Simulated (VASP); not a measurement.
# What PBE and PBE0 cost for Ir2B

The system is a crystal of composition Ir2B. A run at the PBE0 level (6 atoms, 3×3×3 k mesh) finished in 14 min in VASP, with 1 MPI rank on an Intel Xeon Platinum 8375C (Ice Lake).

Cell: 6 atoms, space group Fd-3m, edges of 4.526 Å, angles of 60°, 10.93 Å³ per atom. Single points, computed with VASP 6.6.1. Settings: no spin polarisation.
- PBE (plane waves to 500 eV with PAW (B, Ir); 9×9×9 mesh): 89 s with 1 MPI rank on an Intel Xeon Platinum 8481C (Sapphire Rapids); no gap, pressure 161.3 GPa
- PBE0 (plane waves to 420 eV with PAW (B, Ir); 3×3×3 mesh; also fields on a grid): 14 min with 1 MPI rank on an Intel Xeon Platinum 8375C (Ice Lake); no gap, pressure 154.8 GPa

No ratio is drawn from the two times, since the runs differ in hardware and settings. The time of PBE0 includes a first step with PBE, which took 10 s.

Each step of the PBE0 run was launched with `mpirun -np 1 vasp_std > vasp.out`.

Times are wall-clock times, each measured once on a shared host, where other jobs can slow it. The 3×3×3 mesh is coarse, and a denser one would cost more. The results hold for the settings shown, and need not be converged.
